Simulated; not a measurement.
# How long does B3LYP take for C18H4F10S4?

C18H4F10S4 has 36 atoms, and is taken here with a charge of +1 and with spin multiplicity 2. A run at the B3LYP-D4/def2-TZVP level (1040 basis functions) needed 20 s, on one NVIDIA H100 GPU and 2 threads of an AMD EPYC 7R13 (Zen 3), building on an earlier run. Every run below took under a minute.

Neighbour distances: C–S 1.74 to 1.76 Å, C–F 1.33 to 1.36 Å, C–C 1.38 to 1.50 Å, C–H 1.10 Å. Single points, computed with an electronic-structure code. Settings: def2-TZVP (1040 functions); unrestricted; no search from other starts; density fitting. Each run used one NVIDIA H100 GPU and 2 threads of an AMD EPYC 7R13 (Zen 3).
- PBE-D4 (started from an earlier run): 14 s; energy −3277.63898 hartree
- B3LYP-D4 (started from an earlier run): 20 s; energy −3280.11489 hartree
- PBE0-D4: 25 s; energy −3277.74500 hartree

No ratio to PBE-D4 is drawn for B3LYP-D4 or PBE0-D4, because of different settings or a start from an earlier run.

The B3LYP-D4 run was launched with `dft run in.yaml --threads 2 --pin off --events-out ev --progress --plain --max-ram 32768MiB --backend cuda --devices 0, --max-vram 18GiB`.

Each time is the wall time of a single run on a shared host, where other jobs can slow it. Other jobs may have used the GPU too. The program was a development build of December 2026, and later builds may differ in speed. Results belong to these settings; their convergence is not shown here.
